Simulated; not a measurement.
# The cost of calculations on LiZrN

The system is a crystal of composition LiZrN. A run at the r²SCAN level (6 atoms, 10×10×4 k mesh) needed 40 s, on 1 thread of an Arm Neoverse V1. Every run below took under five minutes.

Cell: 6 atoms, space group Pmmn, edges of 3.128, 3.223 and 9.780 Å, angles of 90°, 16.43 Å³ per atom. Single points with forces and stress, run with an electronic-structure code. Settings: a 10×10×4 k mesh; no spin polarisation. Hardware for each run: 1 thread of an Arm Neoverse V1.

| Method | Basis | Gap (eV) | Pressure (GPa) | Largest force (eV/Å) | Wall time | Notes |
| --- | --- | --- | --- | --- | --- | --- |
| PBE | PAW, 420 eV | none | 0.0 | 0.002 | 1.8 min | also bands on a path, DOS, Bader charges, populations and fields on a grid |
| r²SCAN | PAW, 500 eV | none | −0.5 | 0.142 | 40 s |  |

No cost ratio is given, since the runs differ in settings.

The r²SCAN run was launched with `dft run input.yaml --threads 1 --pin off --max-ram 2560MiB --backend cpu --events-out ev --progress --plain --runs-dir out`.

Each time is the wall time of a single run on a shared host, where other jobs can slow it. The times of the program are those of a development build of December 2026. Results belong to these settings; their convergence is not shown here.
